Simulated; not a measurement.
# Timings for YAl3N4: PBE, r²SCAN and more

The system is a periodic cell of composition YAl3N4. A relaxation of cell and atoms at the r²SCAN level (16 atoms, 4×4×4 k mesh) took 42 s, on 8 threads of an Intel Xeon 6975P-C (Granite Rapids). Every run below took under a minute.

Starting cell: 16 atoms, space group P1, edges of 5.688, 6.139 and 6.568 Å, angles of 105.5°, 90° and 117.6°, 12.11 Å³ per atom. Relaxations of cell and atoms, run with an electronic-structure code. Settings: a 4×4×4 k mesh; no spin polarisation.

| Method | Basis | Relaxed volume (Å³/atom) | Gap (eV) | Wall time | Hardware |
| --- | --- | --- | --- | --- | --- |
| LDA | PAW (an earlier set), 420 eV | 11.62 | 2.80 | 50 s | 8 threads, Arm Neoverse V2 |
| PBE | PAW (an earlier set), 420 eV | 12.18 | 2.82 | 50 s | 8 threads, Arm Neoverse V2 |
| r²SCAN | PAW (an earlier set), 500 eV | 11.94 | 3.34 | 42 s | 8 threads, Intel Xeon 6975P-C (Granite Rapids) |

No ratio to PBE is drawn for r²SCAN, since the runs differ in hardware and settings.

The r²SCAN run was launched with `dft run input.yaml --threads 8 --pin off --max-ram 24576MiB --backend cpu --events-out ev --progress --plain --runs-dir out`.

Each time is the wall time of a single run on a host shared with other jobs, which makes it rough. The program was a development build of December 2026, and later builds may differ in speed. Gaps are read on the k mesh, which can miss the band edges. The results hold for the settings shown, and need not be converged.
